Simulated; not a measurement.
# Nb4N4: results and run times by method

Nb4N4 has 8 atoms, and is taken here as neutral and with spin multiplicity 3, which need not be its ground state. A run at the MP2/def2-TZVP level (284 basis functions) took 46 s, on 4 threads of an Arm Neoverse V2, building on an earlier run. Every run below took under five minutes.

Neighbour distances: Nb–Nb 2.55 to 4.08 Å, Nb–N 1.85 to 2.14 Å, N–N 1.30 Å. Single points, computed with an electronic-structure code. Settings: unrestricted; no search from other starts. Hardware for each run: 4 threads of an Arm Neoverse V2.

| Method | Basis | Energy (hartree) | Correlation energy (hartree) | Wall time | Notes |
| --- | --- | --- | --- | --- | --- |
| LDA | def2-TZVP (284 functions) | −445.01946 | – | 10 s | core potential; started from an earlier run |
| PBE-D4 | def2-TZVP (284 functions) | −447.01335 | – | 40 s | core potential; started from an earlier run |
| r²SCAN-D4 | def2-TZVP (284 functions) | −447.12494 | – | 97 s | core potential; started from an earlier run |
| HF | STO-3G (128 functions) | −15079.16756 | – | 42 s |  |
| PBE0-D4 | def2-TZVP (284 functions) | −446.79536 | – | 48 s | core potential; started from an earlier run |
| B2PLYP | def2-TZVP (284 functions) | −446.56579 | – | 59 s | 4 frozen orbitals; core potential; started from an earlier run |
| MP2 | def2-TZVP (284 functions) | −445.70255 | −2.41394 | 46 s | 4 frozen orbitals; core potential; started from an earlier run |

No ratio to PBE-D4/def2-TZVP is drawn for the higher levels, because of a start from an earlier run. ⟨S²⟩ of the unrestricted determinant reaches 5.18, against 2.00 for a pure spin state.

The MP2/def2-TZVP run was launched with `dft run in.yaml --threads 4 --pin off --events-out ev --progress --plain --max-ram 4787MiB`.

Times are wall-clock times, each measured once on a host shared with other jobs, which makes it rough. The times of the program are those of a development build of December 2026. Results belong to these settings; their convergence is not shown here.
